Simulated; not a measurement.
# What PBE and HSE06 cost for Si15C16H2

The system is a supercell of composition Si15C16H2 with a charge of −1 per cell. A run at the HSE06 level (33 atoms, 1×1×1 shifted k mesh) took 18 s, on 8 threads of an Intel Xeon Platinum 8488C (Sapphire Rapids), building on an earlier run. Every run below took under a minute.

Cell: 33 atoms, edges of 6.188, 6.188 and 10.129 Å, angles of 90°, 90° and 120°, 10.18 Å³ per atom. Single points with forces, run with an electronic-structure code. Settings: a 1×1×1 shifted k mesh; spin-polarised; total moment held. Each run used 8 threads of an Intel Xeon Platinum 8488C (Sapphire Rapids).

| Method | Basis | Gap (eV) | Largest force (eV/Å) | Net moment (μB) | Wall time | Notes |
| --- | --- | --- | --- | --- | --- | --- |
| PBE | PAW (an earlier set), 550 eV | 0.70 | 0.009 | 1.00 | 2.5 s |  |
| r²SCAN | PAW (an earlier set), 500 eV | 1.06 | 0.284 | 1.00 | 3.8 s |  |
| HSE06 | PAW (an earlier set), 420 eV | – | 0.319 | – | 18 s | started from an earlier run; also populations, field gradients and analysis of states |

No ratio to PBE is drawn for r²SCAN or HSE06, since the runs differ in settings. At one k point in this cell, the results of HSE06 may be off.

The HSE06 run was launched with `dft run input.yaml --threads 8 --pin off --max-ram 18841MiB --backend cpu --events-out ev --progress --plain --runs-dir out`.

Times are wall-clock times, each measured once on a host shared with other jobs, which makes it rough. The program was a development build of December 2026, and later builds may differ in speed. With spin, its times can include a search for a lower state. Gaps lie between the cell's highest filled and lowest empty level on the k mesh. The 1×1×1 mesh is coarse, and a denser one would cost more. The results hold for the settings shown, and need not be converged.
